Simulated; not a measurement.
# CH6GeOS: results and run times by method

CH6GeOS (SMILES C[S][GeH2][OH]) has 10 atoms, and is taken here as neutral and with spin multiplicity 1. A run at the CCSD(T)/def2-TZVPP level (236 basis functions) finished in 4.3 min, on 4 threads of an Arm Neoverse N1. Every run below took under five minutes.

Neighbour distances include: Ge–S 2.21 Å, Ge–O 1.78 Å, C–S 1.82 Å, Ge–H 1.53 to 1.54 Å. Single points, run with an electronic-structure code. Hardware for each run: 4 threads of an Arm Neoverse N1.

| Method | Basis | Energy (hartree) | Correlation energy (hartree) | HOMO–LUMO gap (eV) | Dipole (D) | Wall time | Notes |
| --- | --- | --- | --- | --- | --- | --- | --- |
| PBE-D4 | def2-TZVPP (236 functions) | −2591.61971 | – | 4.95 | 2.33 | 3.9 s | also forces |
| r²SCAN-D4 | def2-TZVPP (236 functions) | −2592.14394 | – | 5.57 | 2.44 | 8.5 s | also forces |
| B3LYP-D4 | def2-TZVPP (236 functions) | −2592.32138 | – | 6.54 | 2.40 | 8.0 s | also forces |
| PBE0-D4 | def2-TZVPP (236 functions) | −2591.71460 | – | 7.07 | – | 5.5 s |  |
| ωB97X-V | def2-TZVPP (236 functions) | −2591.95331 | – | 11.43 | – | 13 s |  |
| B2PLYP | def2-TZVPP (236 functions) | −2591.65586 | – | – | – | 9.0 s | 16 frozen orbitals |
| MP2 | def2-QZVPP (453 functions) | −2590.45515 | −1.16738 | – | – | 40 s | 16 frozen orbitals |
| CCSD(T) | def2-TZVPP (236 functions) | −2590.15547 | −0.92690 | – | – | 4.3 min | 16 frozen orbitals |

At the same numerical settings on the same kind of machine, r²SCAN-D4/def2-TZVPP took about 2.2 times as long as PBE-D4/def2-TZVPP, and B3LYP-D4/def2-TZVPP about 2.1 times. No ratio to PBE-D4/def2-TZVPP is drawn for the other higher levels, since the runs differ in settings.

The CCSD(T)/def2-TZVPP run was launched with `dft run in.yaml --threads 4 --pin off --events-out ev --progress --plain --max-ram 10444MiB`.

Times are wall-clock times, each measured once on a host shared with other jobs, which makes it rough. The program was a development build of December 2026, and later builds may differ in speed. Unless noted, its times include a search for a lower state from other starts. Results belong to these settings; their convergence is not shown here.
